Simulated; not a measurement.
WPb2: results and run times by method

The system is a crystal of composition WPb2. A relaxation of cell and atoms at the r²SCAN level (3 atoms, 16×16×16 k mesh) needed 5.4 min, on 1 thread of an Intel Xeon at 2.7 GHz.

Starting cell: 3 atoms, space group I4/mmm, edges of 5.546 Å, angles of 141.3°, 141.3° and 55.8°, 22.01 Å³ per atom. Relaxation of cell and atoms, run with an electronic-structure code. Settings: plane waves to 500 eV with PAW; a 16×16×16 k mesh; no spin polarisation. r²SCAN took 5.4 min on 1 thread of an Intel Xeon at 2.7 GHz. Result: relaxed volume 22.05 Å³/atom, no gap.

Starting cell: 3 atoms, space group I4/mmm, edges of 5.521 Å, angles of 141.5°, 141.5° and 55.6°, 21.61 Å³ per atom. Relaxation of cell and atoms, computed with an electronic-structure code. Settings: plane waves to 420 eV with PAW; a 16×16×16 k mesh; no spin polarisation. PBEsol took 2.3 min on 1 thread of an Arm Neoverse V1. Result: relaxed volume 21.60 Å³/atom, no gap.

The r²SCAN run was launched with:
    dft run input.yaml --threads 1 --pin off --max-ram 2560MiB --backend cpu --events-out ev --progress --plain --runs-dir out

Times are wall-clock times, each measured once on a host shared with other jobs, which makes it rough. The program was a development build of December 2026, and later builds may differ in speed. Results belong to these settings; their convergence is not shown here.
